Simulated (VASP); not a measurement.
# ScSi at 3 levels of theory: results, times and hardware

The system is a crystal of composition ScSi. A relaxation of cell and atoms at the r²SCAN level (2 atoms, 9×9×9 k mesh) needed 2.9 min in VASP, with 1 MPI rank on an AMD EPYC 9R45 (Zen 5). Every run below took under ten minutes.

Starting cell: 2 atoms, space group Fm-3m, edges of 3.546 Å, angles of 60°, 15.76 Å³ per atom. Relaxations of cell and atoms, computed with VASP 6.6.1. Settings: plane waves to 600 eV with PAW (Sc_sv, Si); a 9×9×9 k mesh; no spin polarisation.

| Method | Relaxed volume (Å³/atom) | Gap (eV) | Wall time | Hardware |
| --- | --- | --- | --- | --- |
| PBE | 20.34 | none | 42 s | 1 MPI rank, Intel Xeon Platinum 8259CL (Cascade Lake) |
| RPBE | 20.94 | none | 4.9 min | 1 MPI rank, Intel Xeon Platinum 8259CL (Cascade Lake) |
| r²SCAN | 20.51 | none | 2.9 min | 1 MPI rank, AMD EPYC 9R45 (Zen 5) |

No ratio to PBE is drawn for r²SCAN, since the runs differ in hardware and settings. The cell relaxes to 20.51 Å³ per atom with r²SCAN, against 20.34 with PBE.

The r²SCAN run was launched with `mpirun -np 1 vasp_std > vasp.out`.

Each time is the wall time of a single run on a shared host, where other jobs can slow it. The results hold for the settings shown, and need not be converged.
